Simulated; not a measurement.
# Al48O71F at 2 levels of theory: results, times and hardware

The system is a supercell of composition Al48O71F with a charge of −1 per cell. A run at the HSE06 level (120 atoms, 1×1×1 shifted k mesh) finished in 22 s, on one NVIDIA GB200 GPU and 8 threads of an Arm Neoverse V2. Every run below took under a minute.

Cell: 120 atoms, edges of 9.548, 9.548 and 13.014 Å, angles of 90°, 90° and 120°, 8.56 Å³ per atom. Single point with forces, populations and analysis of states, computed with an electronic-structure code. Settings: plane waves to 420 eV with PAW; a 1×1×1 shifted k mesh; no spin polarisation; symmetry off. HSE06 took 22 s on one NVIDIA GB200 GPU and 8 threads of an Arm Neoverse V2. Result: gap 4.27 eV, largest force 0.262 eV/Å.

Starting cell: 120 atoms, edges of 9.548, 9.548 and 13.014 Å, angles of 90°, 90° and 120°, 8.56 Å³ per atom. Its atoms' positions may differ from those above. Relaxation of the atoms, computed with an electronic-structure code. Further output: populations. Settings: plane waves to 420 eV with PAW; a 1×1×1 shifted k mesh; no spin polarisation; symmetry off. PBEsol took 26 s on one NVIDIA GB200 GPU and 8 threads of an Arm Neoverse V2. Result: gap 2.99 eV.

The HSE06 run was launched with `dft run in.yaml --threads 8 --pin off --max-ram 118750MiB --runs-dir r --events-out ev --progress --plain --backend cuda --devices 0, --max-vram 170GiB`.

Each time is the wall time of a single run on a shared host, where other jobs can slow it. Other jobs may have used the GPU too. The times of the program are those of a development build of December 2026. Gaps lie between the cell's highest filled and lowest empty level on the k mesh. The 1×1×1 mesh is coarse, and a denser one would cost more. Results belong to these settings; their convergence is not shown here.
